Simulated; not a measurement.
# C2H8O2Si at 2 levels of theory: results, times and hardware

C2H8O2Si (SMILES CC(O)(O)[SiH3]) has 13 atoms, and is taken here as neutral and with spin multiplicity 3, which need not be its ground state. A run at the ωB97/def2-SVP level (114 basis functions) took 38 s, on 4 threads of an AMD EPYC 7B13 (Zen 3).

Neighbour distances include: Si–C 1.92 Å, C–O 1.41 to 1.42 Å, C–C 1.51 Å, Si–H 1.49 Å. Single point, run with an electronic-structure code. Settings: def2-SVP (114 functions); restricted open-shell. ωB97 took 38 s on 4 threads of an AMD EPYC 7B13 (Zen 3). Result: energy −520.35953 hartree.

Another geometry was used too. Neighbour distances include: Si–C 1.87 Å, C–O 1.40 to 1.44 Å, C–C 1.47 Å, Si–H 1.43 to 1.54 Å. The geometry need not be a minimum. Single point, run with an electronic-structure code. Settings: def2-SVPD (174 functions); unrestricted. B97M-V took 26 s on 4 threads of an AMD EPYC 7B13 (Zen 3). Result: energy −520.29775 hartree.

The ωB97/def2-SVP run was launched with `dft run in.yaml --threads 4 --pin off --events-out ev --progress --plain --max-ram 10444MiB`.

Times are wall-clock times, each measured once on a host shared with other jobs, which makes it rough. The program was a development build of December 2026, and later builds may differ in speed. Unless noted, its times include a search for a lower state from other starts. The results hold for the settings shown, and need not be converged.
